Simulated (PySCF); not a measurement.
# C2H9AlFSi: results and run times by method

C2H9AlFSi (SMILES F[CH2][AlH2-][CH2][SiH3]) has 14 atoms, and is taken here with a charge of −1 and with spin multiplicity 1. A run at the CCSD(T)/6-31G level (71 basis functions) needed 14 s in PySCF, on 1 thread of an Intel Xeon at 2.7 GHz. Every run below took under five minutes.

Neighbour distances include: Si–C 1.87 Å, Al–C 2.05 to 2.07 Å, C–F 1.42 Å, Si–H 1.47 to 1.49 Å. Single points, computed with PySCF 2.14.0. Each one ran with 1 thread of an Intel Xeon at 2.7 GHz.

| Method | Basis | Energy (hartree) | Correlation energy (hartree) | HOMO–LUMO gap (eV) | Wall time | Notes |
| --- | --- | --- | --- | --- | --- | --- |
| HF | def2-SVP (123 functions) | −710.96766 | – | 13.70 | 21 s | also forces |
| B3LYP | pcseg-1 (123 functions) | −713.42159 | – | 6.35 | 1.7 min | also forces |
| M06-2X | def2-SVP (123 functions) | −712.99300 | – | 9.18 | 1.9 min | also forces |
| PBE0 | def2-SVP (123 functions) | −712.67527 | – | 7.24 | 79 s | also forces |
| CCSD(T) | 6-31G (71 functions) | −711.57298 | −0.46577 | – | 14 s | 13 frozen orbitals |

At the same numerical settings on the same kind of machine, PBE0/def2-SVP took about 3.7 times as long as HF/def2-SVP. No ratio to HF/def2-SVP is drawn for B3LYP/pcseg-1 or CCSD(T)/6-31G, since the runs differ in settings.

The CCSD(T)/6-31G run was launched with `OMP_NUM_THREADS=1 python job.py`.

Each time is the wall time of a single run on a shared host, where other jobs can slow it. Results belong to these settings; their convergence is not shown here.
